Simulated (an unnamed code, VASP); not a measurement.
AuCl at 2 levels of theory: results, times and hardware

The system is a crystal of composition AuCl. A relaxation of cell and atoms at the r²SCAN+rVV10 level (2 atoms, 8×8×8 k mesh) took 18 s in the unnamed code, on 2 threads of an Arm Neoverse V1.

Starting cell: 2 atoms, space group F-43m, edges of 4.145 Å, angles of 60°, 25.19 Å³ per atom. Relaxation of cell and atoms, run with the unnamed code. Settings: plane waves to 500 eV with PAW; an 8×8×8 k mesh; no spin polarisation. r²SCAN+rVV10 took 18 s on 2 threads of an Arm Neoverse V1. Result: relaxed volume 25.72 Å³/atom, no gap.

Another cell: 2 atoms, space group F-43m, edges of 4.144 Å, angles of 60°, 25.17 Å³ per atom. Single point, run with VASP 6.6.1. Settings: plane waves to 500 eV with PAW (Au, Cl); a 12×12×12 k mesh; no spin polarisation; PBEsol. Result: no gap, pressure 0.0 GPa.

The r²SCAN+rVV10 run was launched with:
    dft run input.yaml --threads 2 --pin off --max-ram 2211MiB --backend cpu --events-out ev --progress --plain --runs-dir out

Each time is the wall time of a single run on a shared host, where other jobs can slow it. The times of the unnamed code are those of a development build of December 2026. The results hold for the settings shown, and need not be converged.
